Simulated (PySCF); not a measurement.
# How long does PBE0 take for C4H5N2O?

C4H5N2O (SMILES [O-]N1C=NC=CC1) has 12 atoms, and is taken here with a charge of −1 and with spin multiplicity 1. An NMR calculation at the PBE0/pcSseg-1 level (144 basis functions) needed 11 s in PySCF, on 1 thread of an Arm Neoverse V1.

Neighbour distances: N–O 1.31 Å, C–N 1.32 to 1.46 Å, C–C 1.36 to 1.50 Å, C–H 1.09 to 1.11 Å. NMR calculation, run with PySCF 2.14.0 (with in-house routines). Settings: pcSseg-1 (144 functions); density fitting. PBE0 took 11 s on 1 thread of an Arm Neoverse V1. Result: mean C shielding 74.5 ppm, mean H shielding 26.27 ppm, HOMO–LUMO gap 4.27 eV.

The geometry is the same as above. Single point, computed with PySCF 2.14.0 (with in-house routines). Settings: ma-def2-TZVP (275 functions); density fitting. ωB97X-D3(BJ) took 18 s on 1 thread of an Arm Neoverse V1. Result: energy −340.35562 hartree, HOMO–LUMO gap 6.15 eV.

Times are wall-clock times, each measured once on a shared host, where other jobs can slow it. The results hold for the settings shown, and need not be converged.
